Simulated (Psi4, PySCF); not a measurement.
B2PH5 at 5 levels of theory: results, times and hardware

B2PH5 (SMILES BPB) has 8 atoms, and is taken here as neutral and with spin multiplicity 1.

Neighbour distances: B–P 1.80 Å, P–H 1.38 Å, B–H 1.17 Å. Single points with forces, computed with Psi4 1.11. Settings: def2-SVPD (104 functions). Each run used 1 thread of an Intel Xeon 6975P-C (Granite Rapids).

Method  Energy (hartree)  HOMO–LUMO gap (eV)  Dipole (D)  Wall time
M06-L   −393.87670        3.92                0.74        35 s
r²SCAN  −393.80977        3.83                0.80        39 s
B3LYP   −393.90932        4.80                0.81        18 s
PBE0    −393.66834        5.17                0.80        20 s

With matching settings and hardware, PBE0 took about 0.55 times as long as M06-L. A ratio under one can come from fewer iterations or a quieter host.

The geometry is the same as above. Single point, run with PySCF 2.14.0. Settings: 6-311++G(3df,3pd) (215 functions); density fitting; MP2 (7 frozen orbitals). Result: energy −393.37895 hartree, correlation energy −0.36644 hartree.

A busy host probably lengthened the run of MP2.

The MP2/6-311++G(3df,3pd) run was launched with:
    OMP_NUM_THREADS=1 python run.py

Each time is the wall time of a single run on a host shared with other jobs, which makes it rough. The results hold for the settings shown, and need not be converged.
